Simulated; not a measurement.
What r²SCAN and CCSD(T) cost for SnSiH3OCl

SnSiH3OCl (SMILES Cl[SiH2][O][SnH]) has 7 atoms, and is taken here as neutral and with spin multiplicity 1. A run at the CCSD(T)/def2-SVP level (91 basis functions) needed 11 s, on 1 thread of an Intel Xeon Platinum 8259CL (Cascade Lake). Every run below took under a minute.

Neighbour distances include: Sn–O 2.03 Å, Si–Cl 2.09 Å, Si–O 1.64 Å, Sn–H 1.80 Å. Single points, computed with an electronic-structure code. Settings: core potential. Each run used 1 thread of an Intel Xeon Platinum 8259CL (Cascade Lake).

Method   Basis                       Energy (hartree)  Correlation energy (hartree)  HOMO–LUMO gap (eV)  Dipole (D)  Wall time  Notes
PBE0     def2-TZVPD (212 functions)  −1040.83397       –                             4.23                2.65        18 s       also forces
MP2      def2-TZVPP (207 functions)  −1039.42200       −0.85459                      –                   –           11 s       15 frozen orbitals
CCSD(T)  def2-SVP (91 functions)     −1038.75551       −0.56146                      –                   –           11 s       15 frozen orbitals

No ratio to PBE0/def2-TZVPD is drawn for MP2/def2-TZVPP or CCSD(T)/def2-SVP, since the runs differ in settings.

Another geometry was used too. Neighbour distances include: Sn–O 2.03 Å, Si–Cl 2.01 Å, Si–O 1.61 Å, Sn–H 1.90 Å. Single point, computed with an electronic-structure code. Settings: def2-SVP (91 functions); no search from other starts; core potential. r²SCAN-D4 took 2.7 s on 1 thread of an Intel Xeon Platinum 8259CL (Cascade Lake). Result: energy −1040.79450 hartree, HOMO–LUMO gap 2.56 eV.

The CCSD(T)/def2-SVP run was launched with:
    dft run input.yaml --threads 1 --pin off --max-ram 2610MiB --events-out events.jsonl --progress --plain --runs-dir runs

Each time is the wall time of a single run on a host shared with other jobs, which makes it rough. The program was a development build of December 2026, and later builds may differ in speed. Unless noted, its times include a search for a lower state from other starts. The results hold for the settings shown, and need not be converged.
